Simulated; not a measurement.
# InSiH7O3: results and run times by method

InSiH7O3 has 12 atoms, and is taken here as neutral and with spin multiplicity 1. A geometry optimisation at the B3LYP/def2-SVP level (121 basis functions) took 71 s, on 4 threads of an Arm Neoverse N1. Every run below took under five minutes.

Neighbour distances at the start: In–Si 2.54 Å, In–O 2.01 to 2.02 Å, Si–H 1.49 to 1.50 Å, O–H 0.97 Å. No bond of normal length joins InSiH5O2 and H2O, which come within 2.12 Å. Geometry optimisation, run with an electronic-structure code. Settings: def2-SVP (121 functions); core potential. B3LYP took 71 s on 4 threads of an Arm Neoverse N1. Result: energy −709.36829 hartree, dipole 2.45 D.

Neighbour distances at the start: In–Si 2.54 Å, In–O 2.04 to 2.05 Å, Si–H 1.50 to 1.51 Å, O–H 0.98 to 0.99 Å. No bond of normal length joins InSiH5O2 and H2O, which come within 2.10 Å. Geometry optimisation, computed with an electronic-structure code. Settings: def2-SVP (121 functions); core potential. revPBE-D4 took 26 s on 4 threads of an Arm Neoverse V1. Result: energy −709.21457 hartree, dipole 2.07 D.

The B3LYP run was launched with `dft run input.yaml --threads 4 --pin off --max-ram 5120MiB --backend cpu --events-out ev --progress --plain --runs-dir out`.

Times are wall-clock times, each measured once on a shared host, where other jobs can slow it. The program was a development build of December 2026, and later builds may differ in speed. Unless noted, its times include a search for a lower state from other starts. Results belong to these settings; their convergence is not shown here.
